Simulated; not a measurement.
# How long does RPA@PBE take for C5H15MoO5?

C5H15MoO5 has 26 atoms, and is taken here as neutral and with spin multiplicity 2. A run at the RPA@PBE/def2-SVP level (246 basis functions) took 28 s, on 4 threads of an Arm Neoverse V1, building on an earlier run. Every run below took under a minute.

Neighbour distances: Mo–O 1.86 to 1.94 Å, C–O 1.40 to 1.41 Å, C–H 1.10 to 1.11 Å. Single points, computed with an electronic-structure code. Settings: unrestricted; no search from other starts. Hardware for each run: 4 threads of an Arm Neoverse V1.

| Method | Basis | Energy (hartree) | Correlation energy (hartree) | Dipole (D) | Wall time | Notes |
| --- | --- | --- | --- | --- | --- | --- |
| PBE-D4 | def2-SVP (246 functions) | −642.94153 | – | – | 11 s | core potential; started from an earlier run |
| r²SCAN-D4 | def2-TZVP (440 functions) | −643.97871 | – | 1.06 | 46 s | core potential; started from an earlier run; also forces |
| HF | STO-3G (92 functions) | −4501.09568 | – | – | 3.6 s |  |
| B3LYP-D4 | def2-TZVP (440 functions) | −644.30181 | – | – | 38 s | core potential; started from an earlier run |
| PBE0-D4 | def2-SVP (246 functions) | −642.90123 | – | – | 17 s | core potential; started from an earlier run |
| MP2 | def2-SVP (246 functions) | −641.53876 | −2.04390 | – | 22 s | 10 frozen orbitals; core potential; started from an earlier run |
| RPA@PBE | def2-SVP (246 functions) | −642.51219 | −3.17653 | – | 28 s | 10 frozen orbitals; core potential; started from an earlier run |

No ratio to PBE-D4/def2-SVP is drawn for the higher levels, because of different settings or a start from an earlier run.

The RPA@PBE/def2-SVP run was launched with `dft run in.yaml --threads 4 --pin off --events-out ev --progress --plain --max-ram 6963MiB`.

Times are wall-clock times, each measured once on a shared host, where other jobs can slow it. The program was a development build of December 2026, and later builds may differ in speed. Results belong to these settings; their convergence is not shown here.
